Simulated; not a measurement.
# What r²SCAN and CCSD(T) cost for C4H5BN2O

C4H5BN2O (SMILES Bc1cnc(C=O)[nH]1) has 13 atoms, and is taken here as neutral and with spin multiplicity 1. A run at the CCSD(T)/def2-SVP level (137 basis functions) took 16 s, on 2 threads of an Intel Xeon 6975P-C (Granite Rapids).

Neighbour distances include: C–O 1.21 Å, C–N 1.33 to 1.38 Å, C–C 1.41 to 1.47 Å, B–C 1.52 Å. Single points, run with an electronic-structure code. Each one ran with 2 threads of an Intel Xeon 6975P-C (Granite Rapids).

| Method | Basis | Energy (hartree) | Correlation energy (hartree) | Wall time | Notes |
| --- | --- | --- | --- | --- | --- |
| MP2 | def2-TZVPP (318 functions) | −364.29922 | −1.34734 | 9.0 s | 8 frozen orbitals |
| CCSD(T) | def2-SVP (137 functions) | −363.71938 | −1.18032 | 16 s | 8 frozen orbitals |

No ratio is drawn from the two times, since the runs differ in settings.

Another geometry was used too. Neighbour distances include: C–O 1.21 Å, C–N 1.33 to 1.37 Å, C–C 1.40 to 1.45 Å, B–C 1.52 Å. Single point, run with an electronic-structure code. Settings: def2-SVP (137 functions); no search from other starts. r²SCAN-D4 took 1.5 s on 2 threads of an Intel Xeon 6975P-C (Granite Rapids). Result: energy −364.52304 hartree, HOMO–LUMO gap 3.17 eV.

The CCSD(T)/def2-SVP run was launched with `dft run input.yaml --threads 2 --pin off --max-ram 5220MiB --events-out events.jsonl --progress --plain --runs-dir runs`.

Each time is the wall time of a single run on a shared host, where other jobs can slow it. The times of the program are those of a development build of December 2026. Unless noted, its times include a search for a lower state from other starts. Results belong to these settings; their convergence is not shown here.
